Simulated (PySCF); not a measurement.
# C14H10N2O at 3 levels of theory: results, times and hardware

C14H10N2O (SMILES O=Cc1c(-c2ccccc2)nc2ccccn12) has 27 atoms, and is taken here as neutral and with spin multiplicity 1. An NMR calculation at the B3LYP/pcSseg-1 level (339 basis functions) needed 3.0 min in PySCF, on 1 thread of an Intel Xeon at 2.3 GHz.

Neighbour distances: C–O 1.22 Å, C–N 1.33 to 1.39 Å, C–C 1.36 to 1.46 Å, C–H 1.08 to 1.11 Å. NMR calculations, computed with PySCF 2.14.0 (with in-house routines). Settings: pcSseg-1 (339 functions); density fitting. Each one ran with 1 thread of an Intel Xeon at 2.3 GHz.
- PBE: 4.4 min; mean C shielding 45.6 ppm, mean H shielding 23.31 ppm, HOMO–LUMO gap 3.11 eV
- B3LYP: 3.0 min; mean C shielding 41.6 ppm, mean H shielding 23.54 ppm, HOMO–LUMO gap 4.52 eV
- PBE0: 3.2 min; mean C shielding 47.3 ppm, mean H shielding 23.29 ppm, HOMO–LUMO gap 4.88 eV

On like hardware and at like settings, PBE0 took about 0.74 times as long as PBE. A ratio under one can come from fewer iterations or a quieter host.

Each time is the wall time of a single run on a host shared with other jobs, which makes it rough. The results hold for the settings shown, and need not be converged.
